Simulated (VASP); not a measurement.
How long does r²SCAN take for YB4?

The system is a crystal of composition YB4. A run at the r²SCAN level (20 atoms, 5×5×8 k mesh) finished in 41 min in VASP, with 1 MPI rank on an Intel Xeon Platinum 8375C (Ice Lake).

Cell: 20 atoms, space group P4/mbm, edges of 7.104, 7.104 and 4.019 Å, angles of 90°, 10.14 Å³ per atom. Single points with forces and stress, computed with VASP 6.6.1. Settings: plane waves to 520 eV with PAW (B, Y_sv); no spin polarisation.

Method  k mesh  Gap (eV)  Pressure (GPa)  Largest force (eV/Å)  Wall time  Hardware                                               Notes
PBE     4×4×4   none      0.2             0.116                 13 min     1 MPI rank, Intel Xeon Platinum 8259CL (Cascade Lake)
r²SCAN  5×5×8   none      0.0             0.011                 41 min     1 MPI rank, Intel Xeon Platinum 8375C (Ice Lake)       also field gradients

No cost ratio is given, since the runs differ in hardware and settings. The time of r²SCAN includes a first step with PBE, which took 9.8 min.

Each step of the r²SCAN run was launched with:
    mpirun -np 1 vasp_std > vasp.out

Each time is the wall time of a single run on a host shared with other jobs, which makes it rough. Results belong to these settings; their convergence is not shown here.
